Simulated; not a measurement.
The cost of calculations on CH5BOSi

CH5BOSi (SMILES [SiH3]C1BO1) has 9 atoms, and is taken here as neutral and with spin multiplicity 1. A run at the CCSD(T)/def2-TZVPP level (205 basis functions) needed 78 s, on 2 threads of an Arm Neoverse V1. Every run below took under five minutes.

Neighbour distances include: Si–C 1.87 Å, C–O 1.53 Å, B–O 1.33 Å, B–C 1.52 Å. Single points, run with an electronic-structure code. Hardware for each run: 2 threads of an Arm Neoverse V1.

Method        Basis                       Energy (hartree)  Correlation energy (hartree)  HOMO–LUMO gap (eV)  Dipole (D)  Wall time  Notes
BLYP-D4       def2-TZVPP (205 functions)  −430.68461        –                             5.31                –           2.7 s
revPBE-D4     def2-TZVPP (205 functions)  −430.63499        –                             5.35                –           2.6 s
B97M-V        def2-TZVPP (205 functions)  −430.63540        –                             5.93                –           12 s
r²SCAN-D4     def2-TZVPP (205 functions)  −430.61402        –                             5.92                1.21        6.0 s      also forces
CAM-B3LYP-D4  def2-TZVPP (205 functions)  −430.66578        –                             10.07               –           3.8 s
HSE06-D4      def2-TZVPP (205 functions)  −430.41842        –                             6.81                –           3.4 s
PBE0-D4       def2-TZVPP (205 functions)  −430.43312        –                             7.60                –           3.4 s
B2PLYP        def2-TZVPP (205 functions)  −430.48631        –                             –                   –           6.5 s      8 frozen orbitals
MP2           def2-QZVPP (391 functions)  −429.98230        −0.66649                      –                   –           23 s       8 frozen orbitals
RPA@PBE       def2-TZVPP (205 functions)  −430.30634        −1.05622                      –                   –           5.5 s      8 frozen orbitals
CCSD(T)       def2-TZVPP (205 functions)  −429.98484        −0.68472                      –                   –           78 s       8 frozen orbitals

With matching settings and hardware, B2PLYP/def2-TZVPP took about 2.4 times as long as BLYP-D4/def2-TZVPP, RPA@PBE/def2-TZVPP about 2.0 times and CCSD(T)/def2-TZVPP about 29 times. No ratio to BLYP-D4/def2-TZVPP is drawn for r²SCAN-D4/def2-TZVPP or MP2/def2-QZVPP, since the runs differ in settings.

The CCSD(T)/def2-TZVPP run was launched with:
    dft run in.yaml --threads 2 --pin off --events-out ev --progress --plain --max-ram 4352MiB

Times are wall-clock times, each measured once on a host shared with other jobs, which makes it rough. The program was a development build of December 2026, and later builds may differ in speed. Unless noted, its times include a search for a lower state from other starts. Results belong to these settings; their convergence is not shown here.
